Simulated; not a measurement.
# Timings for HgGa2Te4: PBEsol and r²SCAN

The system is a crystal of composition HgGa2Te4. A relaxation of cell and atoms at the r²SCAN+rVV10 level (7 atoms, 4×4×8 k mesh) finished in 2.5 min, on 4 threads of an Arm Neoverse V1. Every run below took under five minutes.

Starting cell: 7 atoms, space group P4/mmm, edges of 7.531, 7.531 and 3.316 Å, angles of 90°, 26.86 Å³ per atom. Relaxation of cell and atoms, run with an electronic-structure code. Further output: fields on a grid. Settings: plane waves to 500 eV with PAW; a 4×4×8 k mesh; no spin polarisation. r²SCAN+rVV10 took 2.5 min on 4 threads of an Arm Neoverse V1. Result: relaxed volume 28.59 Å³/atom, no gap.

Starting cell: 7 atoms, space group P1, edges of 7.564, 7.553 and 3.255 Å, angles of 89.8°, 89.8° and 89.4°, 26.56 Å³ per atom. Relaxation of cell and atoms, computed with an electronic-structure code. Settings: plane waves to 420 eV with PAW; a 2×2×6 k mesh; no spin polarisation. PBEsol took 3.6 min on 4 threads of an Arm Neoverse V1. Result: relaxed volume 26.76 Å³/atom, no gap.

The r²SCAN+rVV10 run was launched with `dft run input.yaml --threads 4 --pin off --max-ram 4608MiB --backend cpu --events-out ev --progress --plain --runs-dir out`.

Each time is the wall time of a single run on a host shared with other jobs, which makes it rough. The program was a development build of December 2026, and later builds may differ in speed. The results hold for the settings shown, and need not be converged.
